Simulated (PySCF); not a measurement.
# The cost of calculations on C6H13N

C6H13N (SMILES CC1(C)CCNC1) has 20 atoms, and is taken here as neutral and with spin multiplicity 1. An NMR calculation at the PBE0/def2-SVP level (163 basis functions) took 17 s in PySCF, on 1 thread of an Arm Neoverse V2. Every run below took under a minute.

Neighbour distances: C–N 1.45 Å, C–C 1.53 to 1.55 Å, N–H 1.01 Å, C–H 1.09 to 1.10 Å. NMR calculations, run with PySCF 2.14.0 (with in-house routines). Settings: density fitting. Each one ran with 1 thread of an Arm Neoverse V2.
- revPBE (pcSseg-1, 184 functions): 33 s; mean C shielding 137.7 ppm, mean H shielding 30.01 ppm, HOMO–LUMO gap 5.46 eV
- PBE0 (def2-SVP, 163 functions): 17 s; mean C shielding 154.5 ppm, mean H shielding 30.25 ppm, HOMO–LUMO gap 7.85 eV

No cost ratio is given, since the runs differ in settings.

Times are wall-clock times, each measured once on a shared host, where other jobs can slow it. Results belong to these settings; their convergence is not shown here.
